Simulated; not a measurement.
# Timings for MnH2O2: PBE, HSE06 and more

The system is a crystal of composition MnH2O2. A run at the HSE06 level (5 atoms, 6×6×4 k mesh) needed 73 s, on one NVIDIA H100 GPU and 2 threads of an AMD EPYC 7R13 (Zen 3). Every run below took under five minutes.

Cell: 5 atoms, space group P-3m1, edges of 3.250, 3.250 and 4.480 Å, angles of 90°, 90° and 120°, 8.20 Å³ per atom. Single points with forces and stress, run with an electronic-structure code. Settings: spin-polarised.

| Method | Basis | k mesh | Gap (eV) | Pressure (GPa) | Largest force (eV/Å) | Net moment (μB) | Wall time | Hardware | Notes |
| --- | --- | --- | --- | --- | --- | --- | --- | --- | --- |
| LDA | all-electron LAPW | 9×9×6 | – | 1.7 | 0.602 | 5.00 | 18 s | 4 threads, Intel Xeon 6975P-C (Granite Rapids) | also bands on a path |
| PBEsol | all-electron LAPW | 9×9×6 | – | 6.2 | 0.903 | 5.00 | 20 s | 4 threads, Intel Xeon 6975P-C (Granite Rapids) | also bands on a path |
| r²SCAN | PAW, 500 eV | 9×9×6 | 0.93 | 7.2 | 1.769 | 5.00 | 28 s | 2 threads, Arm Neoverse V1 | also bands on a path and band characters |
| HSE06 | PAW, 420 eV | 6×6×4 | 2.51 | 7.8 | 2.021 | 5.00 | 73 s | 1 × NVIDIA H100 + 2 threads, AMD EPYC 7R13 (Zen 3) | also bands on a path |
| PBE0 | PAW, 420 eV | 6×6×4 | 3.24 | 7.8 | 2.028 | 5.00 | 59 s | 1 × NVIDIA H100 + 2 threads, AMD EPYC 7R13 (Zen 3) |  |

No ratio to LDA is drawn for r²SCAN, HSE06 or PBE0, since the runs differ in hardware and settings. The forces show that the atoms are well away from equilibrium.

The starting cell is the same as above. Relaxations of cell and atoms, run with an electronic-structure code.

| Method | Basis | k mesh | Relaxed volume (Å³/atom) | Gap (eV) | Net moment (μB) | Wall time | Hardware | Notes |
| --- | --- | --- | --- | --- | --- | --- | --- | --- |
| PBE | PAW, 420 eV | 12×12×8 | 9.99 | none | – | 3.5 min | 1 thread, Intel Xeon at 2.6 GHz (Ice Lake) | no spin polarisation |
| r²SCAN | PAW, 500 eV | 9×9×6 | 8.90 | 1.21 | 5.00 | 2.9 min | 2 threads, Intel Xeon at 2.5 GHz (Skylake/Cascade Lake) | spin-polarised |

No cost ratio is given, since the runs differ in hardware and settings.

The r²SCAN (relaxation) run was launched with `dft run input.yaml --threads 2 --pin off --max-ram 5632MiB --backend cpu --events-out ev --progress --plain --runs-dir out`.

Each time is the wall time of a single run on a host shared with other jobs, which makes it rough. Other jobs may have used the GPU too. The program was a development build of December 2026, and later builds may differ in speed. With spin, its times can include a search for a lower state. Gaps are read on the k mesh, which can miss the band edges. Some runs may not have reached the lowest state. Results belong to these settings; their convergence is not shown here.
